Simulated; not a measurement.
# The cost of calculations on YCo2B2

The system is a crystal of composition YCo2B2. A relaxation of cell and atoms at the r²SCAN level (5 atoms, 8×8×8 k mesh) needed 1.8 min, on 1 thread of an Arm Neoverse V2. Every run below took under five minutes.

Starting cell: 5 atoms, space group I4/mmm, edges of 5.302 Å, angles of 140.7°, 140.7° and 56.7°, 11.84 Å³ per atom. Relaxations of cell and atoms, run with an electronic-structure code. Settings: no spin polarisation.

| Method | Basis | k mesh | Relaxed volume (Å³/atom) | Gap (eV) | Wall time | Hardware |
| --- | --- | --- | --- | --- | --- | --- |
| PBE | PAW, 420 eV | 6×6×6 | 11.84 | none | 24 s | 1 thread, virtual AMD Turin (Zen 5) |
| PBEsol | PAW, 420 eV | 8×8×8 | 11.44 | none | 22 s | 1 thread, Intel Xeon 6975P-C (Granite Rapids) |
| r²SCAN | PAW, 500 eV | 8×8×8 | 11.75 | none | 1.8 min | 1 thread, Arm Neoverse V2 |

No ratio to PBE is drawn for r²SCAN, since the runs differ in hardware and settings.

The r²SCAN run was launched with `dft run input.yaml --threads 1 --pin off --max-ram 2560MiB --backend cpu --events-out ev --progress --plain --runs-dir out`.

Times are wall-clock times, each measured once on a shared host, where other jobs can slow it. The program was a development build of December 2026, and later builds may differ in speed. Results belong to these settings; their convergence is not shown here.
